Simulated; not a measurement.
# GaN2H: results and run times by method

GaN2H has 4 atoms, and is taken here as neutral and with spin multiplicity 1. A run at the CCSDT(Q)/cc-pVDZ level (60 basis functions) took 35 s, on 1 thread of an Arm Neoverse V2. Every run below took under a minute.

Neighbour distances: Ga–N 1.93 Å, N–N 1.22 Å, N–H 1.03 Å. Single points, run with an electronic-structure code. Settings: cc-pVDZ (60 functions). Hardware for each run: 1 thread of an Arm Neoverse V2.

| Method | Energy (hartree) | Correlation energy (hartree) | Wall time | Notes |
| --- | --- | --- | --- | --- |
| PBE | −2034.45733 | – | 4.0 s | unrestricted |
| revPBE | −2034.70507 | – | 4.3 s | unrestricted |
| r²SCAN | −2034.79024 | – | 11 s | unrestricted |
| HF | −2032.63258 | – | 8.5 s | unrestricted |
| B3LYP | −2034.91756 | – | 6.0 s | unrestricted |
| PBE0 | −2034.48482 | – | 6.0 s | unrestricted |
| ωB97M-V | −2034.72958 | – | 14 s | unrestricted |
| B2PLYP | −2034.34568 | – | 7.5 s | 16 frozen orbitals; unrestricted |
| MP2 | −2032.99862 | −0.36871 | 1.7 s | 16 frozen orbitals; also forces |
| RPA@PBE | −2033.17934 | −0.59133 | 6.0 s | 16 frozen orbitals; unrestricted |
| CCSD(T) | −2033.03867 | −0.40876 | 2.0 s | 16 frozen orbitals |
| CCSDT(Q) | −2033.04140 | −0.41149 | 35 s | 16 frozen orbitals |

At the same numerical settings on the same kind of machine, CCSDT(Q) took about 17 times as long as CCSD(T). ⟨S²⟩ of the unrestricted determinant reaches 0.46, against 0.00 for a pure spin state. CCSDT(Q) lies 2.73 millihartree below CCSD(T).

The CCSDT(Q) run was launched with `dft run in.yaml --threads 1 --pin off --events-out ev --progress --plain --max-ram 2393MiB`.

Each time is the wall time of a single run on a shared host, where other jobs can slow it. The program was a development build of December 2026, and later builds may differ in speed. Unless noted, its times include a search for a lower state from other starts. Results belong to these settings; their convergence is not shown here.
